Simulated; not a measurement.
GaBSi2H4: results and run times by method

GaBSi2H4 has 8 atoms, and is taken here as neutral and with spin multiplicity 1. A run at the r²SCAN-D4/def2-SVP level (102 basis functions) finished in 1.9 s, on 1 thread of an Intel Xeon 6975P-C (Granite Rapids). Every run below took under ten seconds.

Neighbour distances include: Ga–Si 2.46 to 2.83 Å, Si–Si 2.25 Å, B–Si 1.90 Å, Ga–H 1.64 to 1.65 Å. Single points, computed with an electronic-structure code. Each one ran with 1 thread of an Intel Xeon 6975P-C (Granite Rapids).

Method     Basis                     Energy (hartree)  HOMO–LUMO gap (eV)  Wall time  Notes
r²SCAN-D4  def2-SVP (102 functions)  −2530.44807       1.76                1.9 s      no search from other starts
HF         STO-3G (45 functions)     −2498.59848       –                   1.1 s

No cost ratio is given, since the runs differ in settings.

The r²SCAN-D4/def2-SVP run was launched with:
    dft run input.yaml --threads 1 --pin off --max-ram 2610MiB --events-out events.jsonl --progress --plain --runs-dir runs

Each time is the wall time of a single run on a shared host, where other jobs can slow it. The times of the program are those of a development build of December 2026. Unless noted, its times include a search for a lower state from other starts. Results belong to these settings; their convergence is not shown here.
